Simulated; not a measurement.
# What PBE and MP2 cost for As2Se3

As2Se3 has 5 atoms, and is taken here as neutral and with spin multiplicity 5, which need not be its ground state. A run at the MP2/def2-TZVP level (240 basis functions) needed 35 s, on 4 threads of an Arm Neoverse V1, building on an earlier run. Every run below took under a minute.

Neighbour distances: Se–Se 2.85 Å, As–Se 2.36 to 2.48 Å, As–As 2.47 Å. Single points, run with an electronic-structure code. Settings: unrestricted; no search from other starts. Each run used 4 threads of an Arm Neoverse V1.

| Method | Basis | Energy (hartree) | Correlation energy (hartree) | Wall time | Notes |
| --- | --- | --- | --- | --- | --- |
| PBE-D4 | def2-TZVP (240 functions) | −11674.71719 | – | 9.5 s | started from an earlier run |
| r²SCAN-D4 | def2-TZVP (240 functions) | −11676.38912 | – | 22 s | started from an earlier run |
| HF | STO-3G (90 functions) | −11539.27119 | – | 3.8 s |  |
| BHLYP-D4 | def2-TZVP (240 functions) | −11676.36245 | – | 39 s | started from an earlier run |
| PBE0-D4 | def2-TZVP (240 functions) | −11675.04886 | – | 26 s | started from an earlier run |
| r²SCAN0-D4 | def2-TZVP (240 functions) | −11676.32800 | – | 41 s | started from an earlier run |
| MP2 | def2-TZVP (240 functions) | −11669.20909 | −1.26026 | 35 s | 45 frozen orbitals; started from an earlier run |

No ratio to PBE-D4/def2-TZVP is drawn for the higher levels, because of a start from an earlier run.

The MP2/def2-TZVP run was launched with `dft run in.yaml --threads 4 --pin off --events-out ev --progress --plain --max-ram 4787MiB`.

Each time is the wall time of a single run on a shared host, where other jobs can slow it. The program was a development build of December 2026, and later builds may differ in speed. The results hold for the settings shown, and need not be converged.
